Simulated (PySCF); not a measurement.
# How long does PBE0 take for C12H10Si?

C12H10Si (SMILES c1ccc([Si]c2ccccc2)cc1) has 23 atoms, and is taken here as neutral and with spin multiplicity 1. An NMR calculation at the PBE0/pcSseg-1 level (278 basis functions) finished in 82 s in PySCF, on 1 thread of an Arm Neoverse V1. Every run below took under five minutes.

Neighbour distances: Si–C 1.90 Å, C–C 1.39 to 1.41 Å, C–H 1.09 to 1.10 Å. NMR calculations, computed with PySCF 2.14.0 (with in-house routines). Settings: pcSseg-1 (278 functions); density fitting. Hardware for each run: 1 thread of an Arm Neoverse V1.

| Method | Mean C shielding (ppm) | Mean H shielding (ppm) | HOMO–LUMO gap (eV) | Wall time | Notes |
| --- | --- | --- | --- | --- | --- |
| PBE | 39.6 | 23.52 | 1.72 | 99 s |  |
| PBE0 | 41.9 | 23.45 | 3.51 | 82 s | also field gradients and a triplet excitation |

No cost ratio is given, since the runs differ in settings.

Times are wall-clock times, each measured once on a host shared with other jobs, which makes it rough. Results belong to these settings; their convergence is not shown here.
